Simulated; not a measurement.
# The cost of calculations on NaCaAsO4

The system is a crystal of composition NaCaAsO4. A run at the r²SCAN level (14 atoms, 4×4×3 k mesh) finished in 44 s, on 1 thread of an Arm Neoverse V1. Every run below took under a minute.

Cell: 14 atoms, space group Cmcm, edges of 5.508, 5.508 and 7.278 Å, angles of 90°, 90° and 115.2°, 14.27 Å³ per atom. Single points with forces, stress, populations and field gradients, computed with an electronic-structure code. Settings: a 4×4×3 k mesh; no spin polarisation. Each one ran with 1 thread of an Arm Neoverse V1.

| Method | Basis | Gap (eV) | Pressure (GPa) | Largest force (eV/Å) | Wall time | Notes |
| --- | --- | --- | --- | --- | --- | --- |
| PBE | PAW, 420 eV | 3.33 | −1.3 | 0.339 | 22 s | also fields on a grid |
| r²SCAN | PAW, 500 eV | 3.95 | −5.7 | 0.973 | 44 s |  |

No cost ratio is given, since the runs differ in settings.

The r²SCAN run was launched with `dft run input.yaml --threads 1 --pin off --max-ram 2560MiB --backend cpu --events-out ev --progress --plain --runs-dir out`.

Times are wall-clock times, each measured once on a shared host, where other jobs can slow it. The program was a development build of December 2026, and later builds may differ in speed. Gaps are read on the k mesh, which can miss the band edges. The results hold for the settings shown, and need not be converged.
